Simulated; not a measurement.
Timings for In3Ga5P8: PBEsol and HSE06

The system is a periodic cell of composition In3Ga5P8. A run at the HSE06+SOC level (128 atoms, 1×1×1 k mesh) needed 24 min, on one NVIDIA GB200 GPU and 8 threads of an Arm Neoverse V2.

Cell: 128 atoms, space group P1, edges of 15.845 Å, angles of 60°, 21.98 Å³ per atom. Single point with forces, populations and analysis of states, run with an electronic-structure code. Settings: plane waves to 420 eV with PAW; a 1×1×1 k mesh; noncollinear spin. HSE06+SOC took 24 min on one NVIDIA GB200 GPU and 8 threads of an Arm Neoverse V2. Result: gap 2.10 eV, largest force 0.167 eV/Å.

Starting cell: 128 atoms, space group P1, edges of 15.855 Å, angles of 60°, 22.02 Å³ per atom. Relaxation of the atoms and part of the cell, computed with an electronic-structure code. Further output: populations. Settings: plane waves to 420 eV with PAW; a 1×1×1 shifted k mesh; no spin polarisation. PBEsol took 8.8 s on one NVIDIA GB200 GPU and 8 threads of an Arm Neoverse V2. Result: relaxed volume 21.98 Å³/atom, gap 1.62 eV.

The HSE06+SOC run was launched with:
    dft run in.yaml --threads 8 --pin off --max-ram 118750MiB --runs-dir r --events-out ev --progress --plain --backend cuda --devices 0, --max-vram 170GiB

Each time is the wall time of a single run on a shared host, where other jobs can slow it. Other jobs may have used the GPU too. The program was a development build of December 2026, and later builds may differ in speed. With spin, its times can include a search for a lower state. Gaps are read on the k mesh, which can miss the band edges. Results belong to these settings; their convergence is not shown here.
